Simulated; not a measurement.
In15CP16 at 4 levels of theory: results, times and hardware

The system is a supercell of composition In15CP16. A run at the HSE06 level (32 atoms, 1×1×1 shifted k mesh) needed 75 s, on 8 threads of an Intel Xeon 6975P-C (Granite Rapids), building on an earlier run.

Cell: 32 atoms, edges of 10.233 Å, angles of 109.5°, 25.78 Å³ per atom. Single points with forces, run with an electronic-structure code. Settings: a 1×1×1 shifted k mesh; spin-polarised; total moment held. Hardware for each run: 8 threads of an Intel Xeon 6975P-C (Granite Rapids).

Method  Basis                         Gap (eV)  Largest force (eV/Å)  Net moment (μB)  Wall time  Notes
LDA     PAW (an earlier set), 420 eV  0.08      0.111                 1.00             5.0 s
PBE     PAW (an earlier set), 550 eV  0.13      0.049                 1.00             6.3 s
r²SCAN  PAW (an earlier set), 500 eV  0.20      0.106                 1.00             10 s
HSE06   PAW (an earlier set), 420 eV  –         0.072                 –                75 s       started from an earlier run; also populations, field gradients and analysis of states

No ratio to PBE is drawn for r²SCAN or HSE06, since the runs differ in settings. At one k point in this cell, the results of HSE06 may be off.

The HSE06 run was launched with:
    dft run input.yaml --threads 8 --pin off --max-ram 19783MiB --backend cpu --events-out ev --progress --plain --runs-dir out

Each time is the wall time of a single run on a shared host, where other jobs can slow it. The program was a development build of December 2026, and later builds may differ in speed. With spin, its times can include a search for a lower state. Gaps lie between the cell's highest filled and lowest empty level on the k mesh. The 1×1×1 mesh is coarse, and a denser one would cost more. Results belong to these settings; their convergence is not shown here.
